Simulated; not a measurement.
# How long does CCSD(T) take for CH5BOZn?

CH5BOZn (SMILES C[BH][Zn][OH]) has 9 atoms, and is taken here as neutral and with spin multiplicity 1. A run at the CCSD(T)/def2-TZVPP level (227 basis functions) took 50 s, on 4 threads of an Intel Xeon Platinum 8488C (Sapphire Rapids). Every run below took under a minute.

Neighbour distances include: Zn–O 1.79 Å, Zn–B 2.05 Å, B–C 1.55 Å, O–H 0.96 Å. Single points, computed with an electronic-structure code. Hardware for each run: 4 threads of an Intel Xeon Platinum 8488C (Sapphire Rapids).

| Method | Basis | Energy (hartree) | Correlation energy (hartree) | HOMO–LUMO gap (eV) | Dipole (D) | Wall time | Notes |
| --- | --- | --- | --- | --- | --- | --- | --- |
| LDA | def2-TZVPP (227 functions) | −1916.52385 | – | 3.18 | – | 0.75 s |  |
| revPBE-D4 | def2-TZVPP (227 functions) | −1920.48876 | – | 3.32 | – | 1.1 s |  |
| B97M-V | def2-TZVPP (227 functions) | −1920.26819 | – | 3.76 | – | 3.8 s |  |
| r²SCAN-D4 | def2-TZVPP (227 functions) | −1920.54246 | – | 3.80 | 1.96 | 2.1 s | also forces |
| BHLYP-D4 | def2-TZVPP (227 functions) | −1920.52110 | – | 7.33 | – | 1.7 s |  |
| HSE06-D4 | def2-TZVPP (227 functions) | −1920.21049 | – | 4.55 | – | 1.8 s |  |
| PBE0-D4 | def2-TZVPP (227 functions) | −1920.22050 | – | 5.33 | – | 1.6 s |  |
| PBE-QIDH | def2-TZVPP (227 functions) | −1919.94894 | – | – | – | 3.0 s | 12 frozen orbitals |
| MP2 | def2-QZVPP (421 functions) | −1919.33213 | −1.11003 | – | – | 11 s | 12 frozen orbitals |
| RPA@PBE | def2-TZVPP (227 functions) | −1919.61108 | −1.50994 | – | – | 2.7 s | 12 frozen orbitals |
| CCSD(T) | def2-TZVPP (227 functions) | −1919.22274 | −1.04974 | – | – | 50 s | 12 frozen orbitals |

With matching settings and hardware, PBE-QIDH/def2-TZVPP took about 2.7 times as long as revPBE-D4/def2-TZVPP, RPA@PBE/def2-TZVPP about 2.5 times and CCSD(T)/def2-TZVPP about 45 times. No ratio to revPBE-D4/def2-TZVPP is drawn for r²SCAN-D4/def2-TZVPP or MP2/def2-QZVPP, since the runs differ in settings.

The CCSD(T)/def2-TZVPP run was launched with `dft run in.yaml --threads 4 --pin off --events-out ev --progress --plain --max-ram 10444MiB`.

Each time is the wall time of a single run on a shared host, where other jobs can slow it. The program was a development build of December 2026, and later builds may differ in speed. Unless noted, its times include a search for a lower state from other starts. The results hold for the settings shown, and need not be converged.
